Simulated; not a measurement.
# What r²SCAN and PBE0 cost for CH4AlFN

CH4AlFN (SMILES C=[NH+][AlH][F]) has 8 atoms, and is taken here with a charge of +1 and with spin multiplicity 3, which need not be its ground state. A run at the PBE0/def2-TZVPD level (193 basis functions) needed 20 s, on 2 threads of an Arm Neoverse V1. Every run below took under a minute.

Neighbour distances include: Al–F 1.64 Å, Al–N 1.94 Å, C–N 1.28 Å, Al–H 1.54 Å. Single point, run with an electronic-structure code. Settings: def2-TZVPD (193 functions); unrestricted. PBE0 took 20 s on 2 threads of an Arm Neoverse V1. Result: energy −436.92391 hartree.

Another geometry was used too. Neighbour distances include: Al–F 1.62 Å, Al–N 1.96 Å, C–N 1.27 Å, Al–H 1.49 Å. Single point, computed with an electronic-structure code. Settings: def2-SVP (80 functions); unrestricted; no search from other starts. r²SCAN-D4 took 5.1 s on 2 threads of an Arm Neoverse V1. Result: energy −436.80154 hartree.

The PBE0/def2-TZVPD run was launched with `dft run input.yaml --threads 2 --pin off --max-ram 4350MiB --events-out events.jsonl --progress --plain --runs-dir runs`.

Each time is the wall time of a single run on a host shared with other jobs, which makes it rough. The program was a development build of December 2026, and later builds may differ in speed. Unless noted, its times include a search for a lower state from other starts. The results hold for the settings shown, and need not be converged.
